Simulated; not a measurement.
# GeSeSO: results and run times by method

GeSeSO has 4 atoms, and is taken here as neutral and with spin multiplicity 1. A run at the CCSD(T)/def2-TZVP level (164 basis functions) needed 81 s, on 2 threads of an Intel Xeon at 2.7 GHz.

Neighbour distances include: Ge–Se 2.91 Å, Se–S 2.23 Å, Ge–S 2.31 Å, Se–O 1.80 Å. Single points, run with an electronic-structure code. Hardware for each run: 2 threads of an Intel Xeon at 2.7 GHz.
- PBE0 (def2-TZVPD, 197 functions; also forces): 7.8 s; energy −4951.29163 hartree, HOMO–LUMO gap 3.85 eV, dipole 0.79 D
- CCSD(T) (def2-TZVP, 164 functions; 24 frozen orbitals): 81 s; energy −4948.61393 hartree, correlation energy −0.94736 hartree

No cost ratio is given, since the runs differ in settings.

Another geometry was used too. Neighbour distances include: Ge–Se 2.92 Å, Se–S 2.22 Å, Ge–S 2.29 Å, Se–O 1.82 Å. Single point, run with an electronic-structure code. Settings: def2-SVP (96 functions); no search from other starts. r²SCAN-D4 took 1.5 s on 2 threads of an Intel Xeon at 2.7 GHz. Result: energy −4951.18753 hartree.

The CCSD(T)/def2-TZVP run was launched with `dft run input.yaml --threads 2 --pin off --max-ram 4350MiB --events-out events.jsonl --progress --plain --runs-dir runs`.

Times are wall-clock times, each measured once on a shared host, where other jobs can slow it. The program was a development build of December 2026, and later builds may differ in speed. Unless noted, its times include a search for a lower state from other starts. The results hold for the settings shown, and need not be converged.
